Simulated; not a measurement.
# Timings for CH4AlGaO: RPBE and BHLYP

CH4AlGaO has 8 atoms, and is taken here with a charge of +1 and with spin multiplicity 2. A run at the BHLYP-D3(BJ)-ATM/def2-SVPD level (137 basis functions) took 9.0 s, on 2 threads of an Arm Neoverse V2. Every run below took under ten seconds.

Neighbour distances include: Ga–Al 2.41 Å, Ga–C 2.04 Å, Al–O 1.69 Å, Al–C 1.92 Å. Single point with forces, computed with an electronic-structure code. Settings: def2-SVPD (137 functions); unrestricted. BHLYP-D3(BJ)-ATM took 9.0 s on 2 threads of an Arm Neoverse V2. Result: energy −2282.24894 hartree.

Another geometry was used too. Neighbour distances include: Ga–Al 2.51 Å, Ga–C 2.16 Å, Al–O 1.66 Å, Al–C 1.80 Å. The geometry need not be a minimum. Single point with forces, computed with an electronic-structure code. Settings: pcseg-2 (193 functions); unrestricted. RPBE-D3(BJ) took 6.0 s on 2 threads of an Arm Neoverse V2. Result: energy −2282.67887 hartree.

The BHLYP-D3(BJ)-ATM/def2-SVPD run was launched with `dft run in.yaml --threads 2 --pin off --events-out ev --progress --plain --max-ram 4352MiB`.

Each time is the wall time of a single run on a shared host, where other jobs can slow it. The times of the program are those of a development build of December 2026. Unless noted, its times include a search for a lower state from other starts. The results hold for the settings shown, and need not be converged.
